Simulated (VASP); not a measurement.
Input of a VASP 6.6.1 run:

File POSCAR:

```
Mo
1.0
   -1.5129867132      1.5129867132      1.5129867132
    1.5129867132     -1.5129867132      1.5129867132
    1.5129867132      1.5129867132     -1.5129867132
  Mo
     1
Direct
     0.0000000000000000    0.0000000000000000    0.0000000000000000
```

The input INCAR.step1:

```
PREC = Accurate
ENCUT = 600
EDIFF = 1E-8
ISMEAR = 1
SIGMA = 0.2
LREAL = F
LASPH = T
NELM = 80
ALGO = Normal
ISIF = 3
LWAVE = F
LCHARG = F
GGA = PE
PSTRESS = 450.0
KPAR = 2
IBRION = 2
NSW = 40
EDIFFG = -0.002
```

File INCAR.step2:

```
PREC = Accurate
ENCUT = 600
EDIFF = 1E-8
ISMEAR = 1
SIGMA = 0.2
LREAL = F
LASPH = T
NELM = 80
ALGO = Normal
ISIF = 3
LWAVE = F
LCHARG = F
GGA = PE
PSTRESS = 450.0
KPAR = 2
IBRION = 6
NFREE = 2
POTIM = 0.015
NSW = 1
```

The input KPOINTS:

```
Automatic mesh
0
Gamma
  30 30 30
```

Potentials or basis: VASP PAW PBE potentials, release 64 (Mo_sv).

The run is started by

```bash
$ cat potpaw_PBE.64/Mo_sv/POTCAR > POTCAR
$ cp INCAR.step1 INCAR
$ mpirun -np 2 vasp_std > vasp.out
$ cp CONTCAR POSCAR
$ cp INCAR.step2 INCAR
$ mpirun -np 2 vasp_std > vasp.out
```

Task: Predict the elastic constants C11, C12, C44.

Result: 714, 295, 156 GPa.

Task: What does it give for the Voigt bulk modulus?

Result: 435 GPa.

On the elastic constants: the cell is under a pressure of 45.0 GPa, the mean of the first three numbers on OUTCAR's first "in kB" line. By convention, VASP's IBRION = 6 tables give the curvature of the energy in logarithmic strain, while the moduli and stability follow from the slopes of stress against strain. In a stressed cell the two differ by the pressure in the nine constants of the upper-left block (C11, C12, …, C33). So 45.0 GPa was added to those nine, and the others, such as C44, are unchanged. That makes C11 714 GPa in place of 669, and the Voigt bulk modulus 435 GPa in place of 390.

Task: Estimate the relaxed volume.

Result: 13.86 Å³/atom.

The path:
```
step  energy change (eV)  largest force (eV/Å)  pressure (GPa)  volume (Å³)
   1              0.0000                0.0000           45.33        13.85
   2             -0.0158                0.0000           43.56        13.91
   3             -0.0029                0.0000           45.01        13.86
```

Time and hardware: the PBE elastic-constant run behind this took 28 min on 2 MPI ranks of Intel Xeon Platinum 8488C (Sapphire Rapids). The host was shared with other jobs.
